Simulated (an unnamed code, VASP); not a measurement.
# AlTe: results and run times by method

The system is a crystal of composition AlTe. A relaxation of cell and atoms at the r²SCAN level (6 atoms, 6×6×2 k mesh) took 36 min in VASP, with 1 MPI rank on an Intel Xeon.

Starting cell: 6 atoms, space group P3_221, edges of 4.199, 4.199 and 9.619 Å, angles of 90°, 90° and 120°, 24.48 Å³ per atom. Relaxation of cell and atoms, computed with VASP 6.6.1. Settings: plane waves to 550 eV with PAW (Al, Te); a 6×6×2 k mesh; no spin polarisation. r²SCAN took 36 min with 1 MPI rank on an Intel Xeon. Result: relaxed volume 25.04 Å³/atom, no gap.

The time of r²SCAN includes a first relaxation with PBE, which took 6.8 min.

Starting cell: 2 atoms, space group Fm-3m, edges of 4.228 Å, angles of 60°, 26.73 Å³ per atom. Relaxation of cell and atoms, computed with the unnamed code. Settings: plane waves to 420 eV with PAW; a 12×12×12 k mesh; no spin polarisation; PBEsol. Result: relaxed volume 24.24 Å³/atom, no gap.

Each step of the r²SCAN run was launched with `mpirun -np 1 vasp_std > vasp.out`.

Each time is the wall time of a single run on a host shared with other jobs, which makes it rough. The unnamed code was a development build of December 2026. The results hold for the settings shown, and need not be converged.
